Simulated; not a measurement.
# C5H4F6O2Ti: results and run times by method

C5H4F6O2Ti (SMILES CC1=CC(C(F)(F)F)=[O+][Ti-]([F])([F])([F])[O]1) has 18 atoms, and is taken here as neutral and with spin multiplicity 1. A run at the CCSD(T)/def2-TZVPP level (523 basis functions) took 87 s, on one NVIDIA H100 GPU and 11 threads of an AMD EPYC 7R13 (Zen 3). Every run below took under five minutes.

Neighbour distances include: Ti–F 1.75 to 1.76 Å, Ti–O 1.95 to 2.05 Å, C–F 1.33 Å, C–O 1.25 to 1.28 Å. Single points, computed with an electronic-structure code. Each run used one NVIDIA H100 GPU and 11 threads of an AMD EPYC 7R13 (Zen 3).

| Method | Basis | Energy (hartree) | Correlation energy (hartree) | HOMO–LUMO gap (eV) | Dipole (D) | Wall time | Notes |
| --- | --- | --- | --- | --- | --- | --- | --- |
| LDA | def2-TZVPP (523 functions) | −1784.04242 | – | 3.39 | – | 2.4 s |  |
| BLYP-D4 | def2-TZVPP (523 functions) | −1792.58748 | – | 3.41 | – | 2.1 s |  |
| B97M-V | def2-TZVPP (523 functions) | −1792.18118 | – | 3.83 | – | 2.9 s |  |
| r²SCAN-D4 | def2-TZVPP (523 functions) | −1792.21065 | – | 3.76 | 5.88 | 2.6 s | also forces |
| HSE06-D4 | def2-TZVPP (523 functions) | −1791.43825 | – | 4.62 | – | 2.5 s |  |
| PBE0-D4 | def2-TZVPP (523 functions) | −1791.48796 | – | 5.40 | – | 2.1 s |  |
| ωB97X-V | def2-TZVPP (523 functions) | −1792.19800 | – | 9.76 | – | 3.2 s |  |
| PBE-QIDH | def2-TZVPP (523 functions) | −1791.22905 | – | – | – | 3.6 s | 18 frozen orbitals |
| MP2 | def2-QZVPP (954 functions) | −1790.61526 | −3.42986 | – | – | 6.0 s | 18 frozen orbitals |
| RPA@PBE | def2-TZVPP (523 functions) | −1791.69022 | −4.81454 | – | – | 6.0 s | 18 frozen orbitals |
| CCSD(T) | def2-TZVPP (523 functions) | −1790.43684 | −3.30769 | – | – | 87 s | 18 frozen orbitals |

No ratio to LDA/def2-TZVPP is drawn for the higher levels, because of different settings or a GPU on a shared host.

The CCSD(T)/def2-TZVPP run was launched with `dft run in.yaml --threads 11 --pin off --events-out ev --progress --plain --max-ram 120832MiB --backend cuda --devices 0, --max-vram 75GiB`.

Times are wall-clock times, each measured once on a host shared with other jobs, which makes it rough. The times of the program are those of a development build of December 2026. Unless noted, its times include a search for a lower state from other starts. Results belong to these settings; their convergence is not shown here.
